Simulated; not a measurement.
GaAlHCl: results and run times by method

GaAlHCl has 4 atoms, and is taken here with a charge of +1 and with spin multiplicity 2. A run at the CCSDT(Q)/cc-pVDZ level (68 basis functions) took 72 s, on 1 thread of an Arm Neoverse V1. Every run below took under five minutes.

Neighbour distances: Ga–Cl 2.14 Å, Ga–Al 2.39 Å, Al–H 1.59 Å. Single points, computed with an electronic-structure code. Settings: cc-pVDZ (68 functions). Each run used 1 thread of an Arm Neoverse V1.

Method         Energy (hartree)  Correlation energy (hartree)  Wall time  Notes
PBE            −2627.17859       –                             6.5 s      unrestricted
r²SCAN         −2627.72248       –                             19 s       unrestricted; also forces
HF             −2625.00017       –                             2.7 s      unrestricted
B3LYP          −2627.88075       –                             5.5 s      unrestricted
BHLYP          −2627.77599       –                             4.7 s      unrestricted
CAM-B3LYP      −2627.92174       –                             6.5 s      unrestricted
B2PLYP         −2627.11460       –                             6.0 s      24 frozen orbitals; unrestricted
MP2            −2625.21293       −0.21285                      2.6 s      24 frozen orbitals; unrestricted; no search from other starts; density fitting; also forces
RPA@PBE        −2625.36339       −0.40438                      11 s       24 frozen orbitals; unrestricted
MRCISD+Q(9,9)  −2625.25185       –                             59 s       frozen core; restricted open-shell
CCSD(T)        −2625.25312       −0.25295                      21 s       24 frozen orbitals; unrestricted; also forces
CCSDT(Q)       −2625.25489       −0.25472                      72 s       24 frozen orbitals; unrestricted

No ratio to PBE is drawn for the higher levels, because of different settings or searches for a lower state. CCSDT(Q) lies 1.77 millihartree below CCSD(T).

The CCSDT(Q) run was launched with:
    dft run in.yaml --threads 1 --pin off --events-out ev --progress --plain --max-ram 2393MiB

Each time is the wall time of a single run on a host shared with other jobs, which makes it rough. The times of the program are those of a development build of December 2026. Unless noted, its times include a search for a lower state from other starts. The results hold for the settings shown, and need not be converged.
